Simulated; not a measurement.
# How long does r²SCAN take for AlSi2HF3?

AlSi2HF3 (SMILES F[Si][Al]([F])[SiH+]F) has 7 atoms, and is taken here with a charge of +1 and with spin multiplicity 1. A run at the r²SCAN-D4/def2-SVP level (101 basis functions) needed 1.2 s, on 2 threads of an Intel Xeon 6975P-C (Granite Rapids).

Neighbour distances: Al–Si 2.44 to 2.54 Å, Si–F 1.61 Å, Al–F 1.65 Å, Si–H 1.48 Å. Single points, run with an electronic-structure code. Each one ran with 2 threads of an Intel Xeon 6975P-C (Granite Rapids).

| Method | Basis | Energy (hartree) | HOMO–LUMO gap (eV) | Wall time | Notes |
| --- | --- | --- | --- | --- | --- |
| r²SCAN-D4 | def2-SVP (101 functions) | −1120.63492 | 1.52 | 1.2 s | no search from other starts |
| HF | STO-3G (43 functions) | −1104.76881 | – | 0.16 s |  |

No ratio is drawn from the two times, since the runs differ in settings.

The r²SCAN-D4/def2-SVP run was launched with `dft run input.yaml --threads 2 --pin off --max-ram 4350MiB --events-out events.jsonl --progress --plain --runs-dir runs`.

Times are wall-clock times, each measured once on a host shared with other jobs, which makes it rough. The program was a development build of December 2026, and later builds may differ in speed. Unless noted, its times include a search for a lower state from other starts. The results hold for the settings shown, and need not be converged.
